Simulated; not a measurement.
# C5H6S3: results and run times by method

C5H6S3 (SMILES Cc1sc(S)cc1S) has 14 atoms, and is taken here as neutral and with spin multiplicity 1. A run at the CCSD(T)/def2-SVP level (154 basis functions) finished in 41 s, on 4 threads of an Arm Neoverse V1. Every run below took under a minute.

Neighbour distances: C–S 1.74 to 1.78 Å, C–C 1.38 to 1.49 Å, S–H 1.35 to 1.36 Å, C–H 1.09 to 1.10 Å. Single points, run with an electronic-structure code. Each run used 4 threads of an Arm Neoverse V1.
- MP2 (def2-TZVPP, 365 functions; 20 frozen orbitals): 15 s; energy −1386.84512 hartree, correlation energy −1.33782 hartree
- CCSD(T) (def2-SVP, 154 functions; 20 frozen orbitals): 41 s; energy −1386.05382 hartree, correlation energy −1.17576 hartree

No ratio is drawn from the two times, since the runs differ in settings.

Another geometry was used too. Neighbour distances: C–S 1.74 to 1.77 Å, C–C 1.36 to 1.49 Å, S–H 1.33 Å, C–H 1.07 to 1.09 Å. Single point, run with an electronic-structure code. Settings: def2-SVP (154 functions); no search from other starts. r²SCAN-D4 took 3.3 s on 4 threads of an Arm Neoverse V1. Result: energy −1388.00132 hartree.

The CCSD(T)/def2-SVP run was launched with `dft run input.yaml --threads 4 --pin off --max-ram 7830MiB --events-out events.jsonl --progress --plain --runs-dir runs`.

Each time is the wall time of a single run on a host shared with other jobs, which makes it rough. The times of the program are those of a development build of December 2026. Unless noted, its times include a search for a lower state from other starts. The results hold for the settings shown, and need not be converged.
